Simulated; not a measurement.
# Rh2Sb at 2 levels of theory: results, times and hardware

The system is a crystal of composition Rh2Sb. A relaxation of cell and atoms at the r²SCAN level (12 atoms, 5×7×4 k mesh) finished in 1.9 min, on 4 threads of an Intel Xeon Platinum 8488C (Sapphire Rapids). Every run below took under five minutes.

Starting cell: 12 atoms, space group Pnma, edges of 5.736, 4.181 and 7.949 Å, angles of 90°, 15.89 Å³ per atom. Relaxations of cell and atoms, computed with an electronic-structure code. Settings: no spin polarisation.

| Method | Basis | k mesh | Relaxed volume (Å³/atom) | Gap (eV) | Wall time | Hardware |
| --- | --- | --- | --- | --- | --- | --- |
| PBE | PAW, 420 eV | 4×4×2 | 16.43 | none | 66 s | 1 thread, Intel Xeon 6975P-C (Granite Rapids) |
| r²SCAN | PAW (an earlier set), 500 eV | 5×7×4 | 16.09 | none | 1.9 min | 4 threads, Intel Xeon Platinum 8488C (Sapphire Rapids) |

No cost ratio is given, since the runs differ in hardware and settings.

The r²SCAN run was launched with `dft run input.yaml --threads 4 --pin off --max-ram 10240MiB --backend cpu --events-out ev --progress --plain --runs-dir out`.

Times are wall-clock times, each measured once on a shared host, where other jobs can slow it. The program was a development build of December 2026, and later builds may differ in speed. The results hold for the settings shown, and need not be converged.
